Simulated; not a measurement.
# Ga26As27H at 2 levels of theory: results, times and hardware

The system is a supercell of composition Ga26As27H with a charge of −1 per cell. A run at the HSE06 level (54 atoms, 1×1×1 shifted k mesh) took 2.2 min, on one NVIDIA H100 GPU and 2 threads of an AMD EPYC 7R13 (Zen 3), building on an earlier run.

Cell: 54 atoms, edges of 12.017 Å, angles of 60°, 22.72 Å³ per atom. Single points with forces, computed with an electronic-structure code. Settings: spin-polarised; total moment held. Hardware for each run: one NVIDIA H100 GPU and 2 threads of an AMD EPYC 7R13 (Zen 3).

| Method | Basis | k mesh | Gap (eV) | Largest force (eV/Å) | Net moment (μB) | Wall time | Notes |
| --- | --- | --- | --- | --- | --- | --- | --- |
| r²SCAN | PAW (an earlier set), 500 eV | 2×2×2 shifted | none | 0.414 | 1.00 | 19 s |  |
| HSE06 | PAW (an earlier set), 420 eV | 1×1×1 shifted | – | 0.695 | – | 2.2 min | started from an earlier run; also populations, field gradients and analysis of states |

No cost ratio is given, since the runs differ in settings. At one k point in this cell, the results of HSE06 may be off.

Times are wall-clock times, each measured once on a host shared with other jobs, which makes it rough. Other jobs may have used the GPU too. The program was a development build of December 2026, and later builds may differ in speed. With spin, its times can include a search for a lower state. The results hold for the settings shown, and need not be converged.
